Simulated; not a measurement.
CH3BrCd at 10 levels of theory: results, times and hardware

CH3BrCd has 6 atoms, and is taken here as neutral and with spin multiplicity 1. A run at the CCSD(T)/def2-TZVPP level (177 basis functions) took 66 s, on 4 threads of an Intel Xeon Platinum 8488C (Sapphire Rapids), building on an earlier run. Every run below took under five minutes.

Neighbour distances: Cd–Br 2.43 Å, Cd–C 2.10 Å, C–H 1.09 Å. Single points, run with an electronic-structure code. Settings: no search from other starts; core potential; started from an earlier run. Hardware for each run: 4 threads of an Intel Xeon Platinum 8488C (Sapphire Rapids).

Method     Basis                       Energy (hartree)  Correlation energy (hartree)  HOMO–LUMO gap (eV)  Dipole (D)  Wall time  Notes
PBE-D4     def2-TZVP (137 functions)   −2781.46029       –                             4.90                –           0.95 s
r²SCAN-D4  def2-TZVP (137 functions)   −2781.91767       –                             5.48                3.09        2.2 s      also forces
HF         def2-TZVP (137 functions)   −2778.96287       –                             12.24               –           1.3 s
B3LYP-D4   def2-TZVP (137 functions)   −2781.99545       –                             6.38                –           1.6 s
HSE06-D4   def2-TZVP (137 functions)   −2781.54857       –                             6.20                –           1.6 s
PBE0-D4    def2-TZVP (137 functions)   −2781.54785       –                             6.96                –           1.7 s
PBE-QIDH   def2-TZVP (137 functions)   −2781.10922       –                             –                   –           3.2 s      10 frozen orbitals
MP2        def2-TZVP (137 functions)   −2779.92244       −0.95952                      –                   –           1.6 s      10 frozen orbitals
RPA@PBE    def2-TZVP (137 functions)   −2780.28251       −1.36531                      –                   –           2.4 s      10 frozen orbitals
CCSD(T)    def2-TZVPP (177 functions)  −2780.15892       −1.19380                      –                   –           66 s       10 frozen orbitals

No ratio to PBE-D4/def2-TZVP is drawn for the higher levels, because of different settings or a start from an earlier run.

The CCSD(T)/def2-TZVPP run was launched with:
    dft run in.yaml --threads 4 --pin off --events-out ev --progress --plain --max-ram 3916MiB

Each time is the wall time of a single run on a host shared with other jobs, which makes it rough. The program was a development build of December 2026, and later builds may differ in speed. The results hold for the settings shown, and need not be converged.
